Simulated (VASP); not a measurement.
Timings for Y3Pt11: PBEsol and r²SCAN

The system is a slab of composition Y3Pt11. A run at the r²SCAN level (14 atoms, 9×9×1 k mesh) finished in 34 min in VASP, with 1 MPI rank on an Intel Xeon (Emerald Rapids).

Cell: 14 atoms, edges of 4.062, 4.062 and 27.186 Å, angles of 90°. Single points with forces and stress, run with VASP 6.6.1. Settings: no spin polarisation.

Method  Basis                   k mesh  Gap (eV)  Largest force (eV/Å)  Wall time  Hardware                                 Notes
PBEsol  PAW (Pt, Y_sv), 400 eV  9×9×3   none      0.785                 34 min     1 MPI rank, Intel Xeon
r²SCAN  PAW (Pt, Y_sv), 440 eV  9×9×1   none      0.806                 34 min     1 MPI rank, Intel Xeon (Emerald Rapids)  also fields on a grid

No cost ratio is given, since the runs differ in hardware and settings. The forces show that the atoms are well away from equilibrium. The time of r²SCAN includes a first step with PBE, which took 10 min.

Each step of the r²SCAN run was launched with:
    mpirun -np 1 vasp_std > vasp.out

Each time is the wall time of a single run on a host shared with other jobs, which makes it rough. The results hold for the settings shown, and need not be converged.
